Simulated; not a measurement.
# What PBE and CCSD(T) cost for C3H3KN

C3H3KN has 8 atoms, and is taken here with a charge of +1 and with spin multiplicity 1. A run at the CCSD(T)/def2-TZVPPD level (235 basis functions) needed 92 s, on 4 threads of an Arm Neoverse V1. Every run below took under five minutes.

Neighbour distances: K–N 2.66 Å, C–N 1.15 Å, C–C 1.33 to 1.42 Å, C–H 1.08 Å. Single points, run with an electronic-structure code. Hardware for each run: 4 threads of an Arm Neoverse V1.

| Method | Basis | Energy (hartree) | Correlation energy (hartree) | HOMO–LUMO gap (eV) | Wall time | Notes |
| --- | --- | --- | --- | --- | --- | --- |
| PBE-D4 | def2-TZVPPD (235 functions) | −770.25145 | – | – | 2.0 s |  |
| revPBE-D4 | def2-TZVPPD (235 functions) | −770.55234 | – | – | 2.1 s |  |
| B97M-V | def2-TZVPPD (235 functions) | −770.52776 | – | – | 9.5 s |  |
| r²SCAN-D4 | def2-TZVPPD (235 functions) | −770.54750 | – | – | 4.0 s |  |
| HF | STO-3G (36 functions) | −760.68648 | – | – | 0.10 s |  |
| HSE06-D4 | def2-TZVPPD (235 functions) | −770.28955 | – | – | 2.8 s |  |
| PBE0-D4 | def2-TZVPPD (235 functions) | −770.30734 | – | 6.77 | 2.6 s |  |
| ωB97M-V | def2-TZVPPD (235 functions) | −770.59571 | – | – | 9.0 s |  |
| B2PLYP | def2-TZVPPD (235 functions) | −770.39774 | – | – | 5.5 s | 9 frozen orbitals |
| MP2 | def2-QZVPPD (421 functions) | −769.79044 | −0.89571 | – | 19 s | 9 frozen orbitals |
| CCSD(T) | def2-TZVPPD (235 functions) | −769.74772 | −0.87116 | – | 92 s | 9 frozen orbitals |

On like hardware and at like settings, ωB97M-V/def2-TZVPPD took about 4.5 times as long as PBE-D4/def2-TZVPPD, B2PLYP/def2-TZVPPD about 2.8 times and CCSD(T)/def2-TZVPPD about 46 times. No ratio to PBE-D4/def2-TZVPPD is drawn for MP2/def2-QZVPPD, since the runs differ in settings.

The CCSD(T)/def2-TZVPPD run was launched with `dft run in.yaml --threads 4 --pin off --events-out ev --progress --plain --max-ram 9574MiB`.

Each time is the wall time of a single run on a host shared with other jobs, which makes it rough. The times of the program are those of a development build of December 2026. Unless noted, its times include a search for a lower state from other starts. Results belong to these settings; their convergence is not shown here.
